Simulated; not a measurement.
# The cost of calculations on Zn8Se7S

The system is a periodic cell of composition Zn8Se7S. A run at the HSE06 level (64 atoms, 1×1×1 shifted k mesh) needed 38 s, on one NVIDIA GB200 GPU and 8 threads of an Arm Neoverse V2.

Cell: 64 atoms, space group P1, edges of 11.197 Å, angles of 90°, 21.94 Å³ per atom. Single point with forces, populations and analysis of states, run with an electronic-structure code. Settings: plane waves to 420 eV with PAW; a 1×1×1 shifted k mesh; no spin polarisation; symmetry off. HSE06 took 38 s on one NVIDIA GB200 GPU and 8 threads of an Arm Neoverse V2. Result: gap 3.67 eV, largest force 0.050 eV/Å.

Starting cell: 64 atoms, space group P1, edges of 11.200 Å, angles of 90°, 21.95 Å³ per atom. Relaxation of the atoms and part of the cell, run with an electronic-structure code. Further output: populations. Settings: plane waves to 420 eV with PAW; a 1×1×1 shifted k mesh; no spin polarisation; symmetry off. PBEsol took 5.1 s on one NVIDIA GB200 GPU and 8 threads of an Arm Neoverse V2. Result: relaxed volume 21.94 Å³/atom, gap 2.45 eV.

The HSE06 run was launched with `dft run in.yaml --threads 8 --pin off --max-ram 118750MiB --runs-dir r --events-out ev --progress --plain --backend cuda --devices 0, --max-vram 170GiB`.

Each time is the wall time of a single run on a host shared with other jobs, which makes it rough. Other jobs may have used the GPU too. The program was a development build of December 2026, and later builds may differ in speed. Gaps are read on the k mesh, which can miss the band edges. The results hold for the settings shown, and need not be converged.
